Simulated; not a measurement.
How long does CCSD(T) take for GeSiNH3ClF?

GeSiNH3ClF (SMILES [F][GeH]1[NH][SiH]1Cl) has 8 atoms, and is taken here as neutral and with spin multiplicity 1. A run at the CCSD(T)/def2-TZVPP level (236 basis functions) needed 2.9 min, on 4 threads of an Arm Neoverse V1.

Neighbour distances include: Ge–Si 2.29 Å, Ge–F 1.74 Å, Ge–N 1.87 Å, Si–Cl 2.05 Å. Single points, run with an electronic-structure code. Each one ran with 4 threads of an Arm Neoverse V1.

Method        Basis                       Energy (hartree)  Correlation energy (hartree)  HOMO–LUMO gap (eV)  Dipole (D)  Wall time  Notes
LDA           def2-TZVPP (236 functions)  −2976.39740       –                             4.27                –           1.3 s
revPBE-D4     def2-TZVPP (236 functions)  −2982.94080       –                             4.43                –           2.1 s
B97M-V        def2-TZVPP (236 functions)  −2982.65477       –                             4.89                –           10 s
r²SCAN-D4     def2-TZVPP (236 functions)  −2983.14825       –                             4.87                2.72        5.5 s      also forces
CAM-B3LYP-D4  def2-TZVPP (236 functions)  −2983.37843       –                             8.61                –           4.2 s
HSE06-D4      def2-TZVPP (236 functions)  −2982.57253       –                             5.59                –           4.0 s
PBE0-D4       def2-TZVPP (236 functions)  −2982.59302       –                             6.35                –           3.5 s
B2PLYP        def2-TZVPP (236 functions)  −2982.56682       –                             –                   –           6.0 s      21 frozen orbitals
MP2           def2-QZVPP (433 functions)  −2981.02595       −1.34259                      –                   –           20 s       21 frozen orbitals
RPA@PBE       def2-TZVPP (236 functions)  −2981.11792       −1.59163                      –                   –           4.9 s      21 frozen orbitals
CCSD(T)       def2-TZVPP (236 functions)  −2980.69187       −1.07999                      –                   –           2.9 min    21 frozen orbitals

At the same numerical settings on the same kind of machine, B2PLYP/def2-TZVPP took about 4.6 times as long as LDA/def2-TZVPP, RPA@PBE/def2-TZVPP about 3.7 times and CCSD(T)/def2-TZVPP about 130 times. No ratio to LDA/def2-TZVPP is drawn for r²SCAN-D4/def2-TZVPP or MP2/def2-QZVPP, since the runs differ in settings.

The CCSD(T)/def2-TZVPP run was launched with:
    dft run in.yaml --threads 4 --pin off --events-out ev --progress --plain --max-ram 10444MiB

Each time is the wall time of a single run on a shared host, where other jobs can slow it. The program was a development build of December 2026, and later builds may differ in speed. Unless noted, its times include a search for a lower state from other starts. The results hold for the settings shown, and need not be converged.
